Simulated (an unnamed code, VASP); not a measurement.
# The cost of calculations on Ga4P4

The system is an interface cell of composition Ga4P4. A run at the HSE06 level (8 atoms, 3×4×2 k mesh) took 32 s in the unnamed code, on one NVIDIA H100 GPU and 2 threads of an AMD EPYC 7R13 (Zen 3).

Cell: 8 atoms, edges of 6.316, 3.833 and 6.637 Å, angles of 90°. Single points with forces, populations, fields on a grid and analysis of states, computed with the unnamed code. Settings: a 3×4×2 k mesh; no spin polarisation. Each one ran with one NVIDIA H100 GPU and 2 threads of an AMD EPYC 7R13 (Zen 3).

| Method | Basis | Gap (eV) | Largest force (eV/Å) | Wall time |
| --- | --- | --- | --- | --- |
| r²SCAN | PAW, 500 eV | 1.75 | 0.031 | 8.9 s |
| HSE06 | PAW, 420 eV | 2.20 | 0.024 | 32 s |

No cost ratio is given, since the runs differ in settings.

Another structure of this composition: 8 atoms, edges of 3.893, 3.893 and 11.088 Å, angles of 90°. Single point with forces and stress, run with VASP 6.6.1. Settings: plane waves to 520 eV with PAW (Ga_d, P); an 8×8×3 k mesh; no spin polarisation. PBE result: gap 0.70 eV, largest force 0.027 eV/Å.

The HSE06 run was launched with `dft run in.yaml --threads 2 --pin off --max-ram 30400MiB --runs-dir r --events-out ev --progress --plain --backend cuda --devices 0, --max-vram 18GiB`.

Times are wall-clock times, each measured once on a shared host, where other jobs can slow it. Other jobs may have used the GPU too. The unnamed code was a development build of December 2026, and later builds may differ in speed. Gaps lie between the cell's highest filled and lowest empty level on the k mesh. Results belong to these settings; their convergence is not shown here.
